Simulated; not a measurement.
# Timings for C5H5Br: HF and r²SCAN

C5H5Br (SMILES BrC=C1C=CC1) has 11 atoms, and is taken here as neutral and with spin multiplicity 1. A run at the r²SCAN-D4/def2-SVP level (127 basis functions) finished in 1.6 s, on 2 threads of an Intel Xeon Platinum 8375C (Ice Lake). Every run below took under ten seconds.

Neighbour distances: C–Br 1.90 Å, C–C 1.32 to 1.52 Å, C–H 1.07 to 1.09 Å. Single points, computed with an electronic-structure code. Hardware for each run: 2 threads of an Intel Xeon Platinum 8375C (Ice Lake).

| Method | Basis | Energy (hartree) | Wall time | Notes |
| --- | --- | --- | --- | --- |
| r²SCAN-D4 | def2-SVP (127 functions) | −2767.03521 | 1.6 s | no search from other starts |
| HF | STO-3G (48 functions) | −2734.49684 | 0.28 s |  |

No cost ratio is given, since the runs differ in settings.

The r²SCAN-D4/def2-SVP run was launched with `dft run input.yaml --threads 2 --pin off --max-ram 4350MiB --events-out events.jsonl --progress --plain --runs-dir runs`.

Times are wall-clock times, each measured once on a shared host, where other jobs can slow it. The times of the program are those of a development build of December 2026. Unless noted, its times include a search for a lower state from other starts. The results hold for the settings shown, and need not be converged.
